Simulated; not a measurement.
# WBr4Cl2: results and run times by method

The system is a periodic cell of composition WBr4Cl2. A run at the r²SCAN level (7 atoms, 6×6×6 k mesh) took 3.5 min, on 1 thread of an Arm Neoverse V1.

Starting cell: 7 atoms, space group P1, edges of 7.320, 7.365 and 6.967 Å, angles of 116.3°, 93.7° and 121.2°, 37.98 Å³ per atom. Relaxation of cell and atoms, computed with an electronic-structure code. Settings: plane waves to 420 eV with PAW; a 6×6×6 k mesh; no spin polarisation. PBE took 15 min on 3 threads of an Arm Neoverse V1. Result: relaxed volume 37.52 Å³/atom, gap 1.26 eV.

The cell is the same as at the start above. Single point with forces and stress, run with an electronic-structure code. Settings: plane waves to 500 eV with PAW; a 6×6×6 k mesh; no spin polarisation. r²SCAN took 3.5 min on 1 thread of an Arm Neoverse V1. Result: gap 1.44 eV, pressure −1.0 GPa, largest force 0.215 eV/Å.

The r²SCAN run was launched with `dft run input.yaml --threads 1 --pin off --max-ram 2560MiB --backend cpu --events-out ev --progress --plain --runs-dir out`.

Times are wall-clock times, each measured once on a host shared with other jobs, which makes it rough. The program was a development build of December 2026, and later builds may differ in speed. Gaps are read on the k mesh, which can miss the band edges. The results hold for the settings shown, and need not be converged.
